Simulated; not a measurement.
LiBSiH4O at 6 levels of theory: results, times and hardware

LiBSiH4O has 8 atoms, and is taken here as neutral and with spin multiplicity 1. A run at the CCSD(T)/def2-TZVPP level (179 basis functions) took 37 s, on 2 threads of an Arm Neoverse V2.

Neighbour distances include: B–Si 2.11 Å, Li–Si 2.68 Å, B–O 1.30 Å, Li–O 1.72 Å. Single points, run with an electronic-structure code. Settings: def2-TZVPP (179 functions). Each run used 2 threads of an Arm Neoverse V2.

Method     Energy (hartree)  Correlation energy (hartree)  HOMO–LUMO gap (eV)  Wall time  Notes
PBE-D4     −399.31724        –                             –                   2.0 s
r²SCAN-D4  −399.52747        –                             –                   4.6 s
B3LYP-D4   −399.66318        –                             –                   3.1 s
PBE0-D4    −399.35536        –                             5.12                2.8 s
ωB97M-V    −399.54095        –                             –                   9.5 s
CCSD(T)    −398.95030        −0.57172                      –                   37 s       7 frozen orbitals

On like hardware and at like settings, r²SCAN-D4 took about 2.3 times as long as PBE-D4, ωB97M-V about 4.8 times and CCSD(T) about 18 times.

The CCSD(T) run was launched with:
    dft run in.yaml --threads 2 --pin off --events-out ev --progress --plain --max-ram 4352MiB

Times are wall-clock times, each measured once on a shared host, where other jobs can slow it. The program was a development build of December 2026, and later builds may differ in speed. Unless noted, its times include a search for a lower state from other starts. The results hold for the settings shown, and need not be converged.
